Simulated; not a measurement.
# C2H2LiP: results and run times by method

C2H2LiP (SMILES [Li-]1[CH]2C=[P+]12) has 6 atoms, and is taken here as neutral and with spin multiplicity 1. A run at the r²SCAN-D4/def2-SVP level (65 basis functions) took 1.2 s, on 2 threads of an Arm Neoverse V1.

Neighbour distances include: C–P 1.68 to 2.12 Å, Li–P 2.45 Å, C–C 1.41 Å, Li–C 1.93 Å. Single points, computed with an electronic-structure code. Hardware for each run: 2 threads of an Arm Neoverse V1.
- r²SCAN-D4 (def2-SVP, 65 functions; no search from other starts): 1.2 s; energy −425.95263 hartree
- HF (STO-3G, 26 functions): 0.10 s; energy −420.11179 hartree

No cost ratio is given, since the runs differ in settings.

The r²SCAN-D4/def2-SVP run was launched with `dft run input.yaml --threads 2 --pin off --max-ram 4350MiB --events-out events.jsonl --progress --plain --runs-dir runs`.

Each time is the wall time of a single run on a host shared with other jobs, which makes it rough. The program was a development build of December 2026, and later builds may differ in speed. Unless noted, its times include a search for a lower state from other starts. Results belong to these settings; their convergence is not shown here.
